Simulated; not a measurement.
What PBE and CCSD(T) cost for MgSiH2Cl

MgSiH2Cl has 5 atoms, and is taken here as neutral and with spin multiplicity 2. A run at the CCSD(T)/def2-TZVPP level (144 basis functions) took 79 s, on 2 threads of an Arm Neoverse V1.

Neighbour distances include: Si–Cl 2.28 Å, Mg–Cl 2.45 Å, Mg–Si 2.69 Å, Si–H 1.58 Å. Single points, computed with an electronic-structure code. Settings: def2-TZVPP (144 functions); unrestricted. Hardware for each run: 2 threads of an Arm Neoverse V1.

Method     Energy (hartree)  Correlation energy (hartree)  Wall time  Notes
PBE-D4     −950.54758        –                             2.8 s
r²SCAN-D4  −950.92338        –                             8.5 s
B3LYP-D4   −951.06978        –                             6.0 s
PBE0-D4    −950.63033        –                             6.0 s
ωB97M-V    −950.94334        –                             18 s
CCSD(T)    −949.80599        −0.56121                      79 s       11 frozen orbitals

No ratio to PBE-D4 is drawn for the higher levels, because of different settings or searches for a lower state.

The CCSD(T) run was launched with:
    dft run in.yaml --threads 2 --pin off --events-out ev --progress --plain --max-ram 4352MiB

Times are wall-clock times, each measured once on a host shared with other jobs, which makes it rough. The program was a development build of December 2026, and later builds may differ in speed. Unless noted, its times include a search for a lower state from other starts. The results hold for the settings shown, and need not be converged.
